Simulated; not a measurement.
# How long does PBE0 take for C6F5O3S?

C6F5O3S (SMILES O=S(=O)([O-])c1c(F)c(F)c(F)c(F)c1F) has 15 atoms, and is taken here with a charge of −1 and with spin multiplicity 3, which need not be its ground state. A run at the PBE0-D4/def2-SVP level (214 basis functions) finished in 19 s, on 4 threads of an Arm Neoverse V1. Every run below took under a minute.

Neighbour distances: S–O 1.49 Å, C–S 1.90 Å, C–F 1.34 to 1.35 Å, C–C 1.40 to 1.41 Å. Single points, computed with an electronic-structure code. Settings: def2-SVP (214 functions); unrestricted; no search from other starts. Each one ran with 4 threads of an Arm Neoverse V1.

| Method | Energy (hartree) | Wall time | Notes |
| --- | --- | --- | --- |
| PBE-D4 | −1349.60197 | 12 s | started from an earlier run |
| PBE0-D4 | −1349.59580 | 19 s |  |

No ratio is drawn from the two times, since the runs differ in settings. The highest filled level lies above zero in at least one run, where the extra charge is then held only by the finite basis.

The PBE0-D4 run was launched with `dft run in.yaml --threads 4 --pin off --events-out ev --progress --plain --max-ram 6963MiB`.

Each time is the wall time of a single run on a shared host, where other jobs can slow it. The times of the program are those of a development build of December 2026. Results belong to these settings; their convergence is not shown here.
